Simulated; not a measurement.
# ZnSiNH5S at 2 levels of theory: results, times and hardware

ZnSiNH5S has 9 atoms, and is taken here as neutral and with spin multiplicity 1. A run at the r²SCAN-D4/def2-SVP level (106 basis functions) took 2.4 s, on 2 threads of an Arm Neoverse V1. Every run below took under ten seconds.

Neighbour distances include: Zn–S 2.82 Å, Si–S 2.15 Å, Si–N 1.73 Å, S–H 1.34 Å. Single points, run with an electronic-structure code. Hardware for each run: 2 threads of an Arm Neoverse V1.
- r²SCAN-D4 (def2-SVP, 106 functions; no search from other starts): 2.4 s; energy −2524.24774 hartree
- HF (STO-3G, 46 functions): 2.8 s; energy −2492.61944 hartree

No ratio is drawn from the two times, since the runs differ in settings.

The r²SCAN-D4/def2-SVP run was launched with `dft run input.yaml --threads 2 --pin off --max-ram 4350MiB --events-out events.jsonl --progress --plain --runs-dir runs`.

Each time is the wall time of a single run on a host shared with other jobs, which makes it rough. The times of the program are those of a development build of December 2026. Unless noted, its times include a search for a lower state from other starts. Results belong to these settings; their convergence is not shown here.
